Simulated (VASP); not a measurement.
# Timings for MoPb: PBE, HSE06 and more

The system is a crystal of composition MoPb. A run at the HSE06 level (2 atoms, 4×4×4 k mesh) needed 11 min in VASP, with 1 MPI rank on an Intel Xeon.

Cell: 2 atoms, space group F-43m, edges of 4.298 Å, angles of 60°, 28.08 Å³ per atom. Single points, run with VASP 6.6.1.
- PBE (plane waves to 500 eV with PAW (Mo_sv, Pb_d); 6×6×6 mesh; no spin polarisation): 12 s with 1 MPI rank on an AMD EPYC (Zen 5); no gap, pressure 8.4 GPa
- r²SCAN+SOC (plane waves to 550 eV with PAW (Mo_sv, Pb_d); 6×6×6 mesh; noncollinear spin; also populations): 8.7 min with 1 MPI rank on an Intel Xeon; pressure 7.1 GPa
- HSE06 (plane waves to 400 eV with PAW (Mo_sv, Pb_d); 4×4×4 mesh; no spin polarisation): 11 min with 1 MPI rank on an Intel Xeon; no gap, pressure 5.7 GPa

No ratio to PBE is drawn for r²SCAN+SOC or HSE06, since the runs differ in hardware and settings. The times of r²SCAN+SOC and HSE06 include a first step with PBE, which took 1.7 min and 6.3 s.

Each step of the HSE06 run was launched with `mpirun -np 1 vasp_std > vasp.out`.

Times are wall-clock times, each measured once on a shared host, where other jobs can slow it. Results belong to these settings; their convergence is not shown here.
